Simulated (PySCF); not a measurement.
# How long does PBE0 take for C3H11GaS?

C3H11GaS (SMILES [CH3][GaH2-][S+](C)C) has 16 atoms, and is taken here as neutral and with spin multiplicity 1. An NMR calculation at the PBE0/pcSseg-1 level (171 basis functions) took 18 s in PySCF, on 1 thread of an Arm Neoverse V2. Every run below took under a minute.

Neighbour distances include: Ga–S 2.53 Å, Ga–C 2.01 Å, C–S 1.81 Å, Ga–H 1.56 to 1.58 Å. NMR calculations, computed with PySCF 2.14.0 (with in-house routines). Settings: pcSseg-1 (171 functions); density fitting. Each one ran with 1 thread of an Arm Neoverse V2.

| Method | Mean C shielding (ppm) | Mean H shielding (ppm) | HOMO–LUMO gap (eV) | Wall time | Notes |
| --- | --- | --- | --- | --- | --- |
| B97-D | 164.0 | 29.62 | 5.51 | 22 s |  |
| BHandHLYP | 172.4 | 29.83 | 9.99 | 21 s | continuum solvent, acetonitrile; also field gradients |
| PBE0 | 171.2 | 29.58 | 7.64 | 18 s | also field gradients |

No ratio to B97-D is drawn for BHandHLYP or PBE0, since the runs differ in settings.

Each time is the wall time of a single run on a host shared with other jobs, which makes it rough. Results belong to these settings; their convergence is not shown here.
